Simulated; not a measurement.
# How long does r²SCAN take for Zn3N2?

The system is a periodic cell of composition Zn3N2. A relaxation of cell and atoms at the r²SCAN level (40 atoms, 6×6×6 k mesh) took 11 min, on 1 thread of a virtual AMD Turin (Zen 5).

Starting cell: 40 atoms, space group Ia-3, edges of 8.428 Å, angles of 109.5°, 11.52 Å³ per atom. Relaxations of cell and atoms, computed with an electronic-structure code. Settings: a 6×6×6 k mesh; no spin polarisation.
- PBE (plane waves to 420 eV with PAW): 4.2 min on 8 threads of an Arm Neoverse V2; relaxed volume 11.90 Å³/atom, no gap
- r²SCAN (plane waves to 500 eV with PAW): 11 min on 1 thread of a virtual AMD Turin (Zen 5); relaxed volume 11.46 Å³/atom, gap 0.12 eV

No ratio is drawn from the two times, since the runs differ in hardware and settings.

The r²SCAN run was launched with `dft run input.yaml --threads 1 --pin off --max-ram 3072MiB --backend cpu --events-out ev --progress --plain --runs-dir out`.

Times are wall-clock times, each measured once on a host shared with other jobs, which makes it rough. The times of the program are those of a development build of December 2026. Gaps are read on the k mesh, which can miss the band edges. Results belong to these settings; their convergence is not shown here.
